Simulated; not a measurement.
# How long does HSE06 take for La15PO24?

The system is a supercell of composition La15PO24 with a charge of +2 per cell. A run at the HSE06 level (40 atoms, 1×1×1 shifted k mesh) took 42 s, on 8 threads of an AMD EPYC 9R45 (Zen 5), building on an earlier run.

Cell: 40 atoms, edges of 7.881, 7.881 and 12.376 Å, angles of 90°, 90° and 120°, 16.64 Å³ per atom. Single points with forces, run with an electronic-structure code. Settings: a 1×1×1 shifted k mesh; no spin polarisation. Hardware for each run: 8 threads of an AMD EPYC 9R45 (Zen 5).

| Method | Basis | Gap (eV) | Largest force (eV/Å) | Wall time | Notes |
| --- | --- | --- | --- | --- | --- |
| PBE | PAW (an earlier set), 550 eV | 3.82 | 0.018 | 5.5 s |  |
| r²SCAN | PAW (an earlier set), 500 eV | 4.20 | 0.591 | 6.5 s |  |
| HSE06 | PAW (an earlier set), 420 eV | 5.34 | 0.832 | 42 s | started from an earlier run; also populations and analysis of states |

No ratio to PBE is drawn for r²SCAN or HSE06, since the runs differ in settings.

The HSE06 run was launched with `dft run input.yaml --threads 8 --pin off --max-ram 18841MiB --backend cpu --events-out ev --progress --plain --runs-dir out`.

Times are wall-clock times, each measured once on a shared host, where other jobs can slow it. The times of the program are those of a development build of December 2026. Gaps lie between the cell's highest filled and lowest empty level on the k mesh. The 1×1×1 mesh is coarse, and a denser one would cost more. The results hold for the settings shown, and need not be converged.
